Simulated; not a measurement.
What PBE and CCSD(T) cost for GaCl4

GaCl4 has 5 atoms, and is taken here with a charge of −1 and with spin multiplicity 1. A run at the CCSD(T)/def2-SVPD level (146 basis functions) finished in 12 s, on 4 threads of an AMD EPYC 9B14, building on an earlier run.

Neighbour distances: Ga–Cl 2.23 Å. Single points, computed with an electronic-structure code. Settings: no search from other starts. Each run used 4 threads of an AMD EPYC 9B14.

Method     Basis                       Energy (hartree)  Correlation energy (hartree)  HOMO–LUMO gap (eV)  Wall time  Notes
PBE-D4     def2-SVPD (146 functions)   −3764.16477       –                             5.08                1.1 s      started from an earlier run
r²SCAN-D4  def2-TZVPD (238 functions)  −3765.93417       –                             5.83                3.8 s      started from an earlier run
HF         STO-3G (54 functions)       −3719.49464       –                             14.96               0.20 s
PBE0-D4    def2-SVPD (146 functions)   −3764.35964       –                             7.32                1.7 s      started from an earlier run
ωB97M-V    def2-TZVPD (238 functions)  −3765.87369       –                             10.29               8.5 s      started from an earlier run
PBE0-DH    def2-mTZVP (124 functions)  −3764.97667       –                             –                   1.2 s      29 frozen orbitals; density fitting
RPA@PBE    def2-SVPD (146 functions)   −3761.95964       −1.22142                      –                   2.4 s      29 frozen orbitals; started from an earlier run
CCSD(T)    def2-SVPD (146 functions)   −3761.65121       −0.85502                      –                   12 s       29 frozen orbitals; started from an earlier run

No ratio to PBE-D4/def2-SVPD is drawn for the higher levels, because of different settings or a start from an earlier run.

The CCSD(T)/def2-SVPD run was launched with:
    dft run in.yaml --threads 4 --pin off --events-out ev --progress --plain --max-ram 3916MiB

Each time is the wall time of a single run on a shared host, where other jobs can slow it. The times of the program are those of a development build of December 2026. Results belong to these settings; their convergence is not shown here.
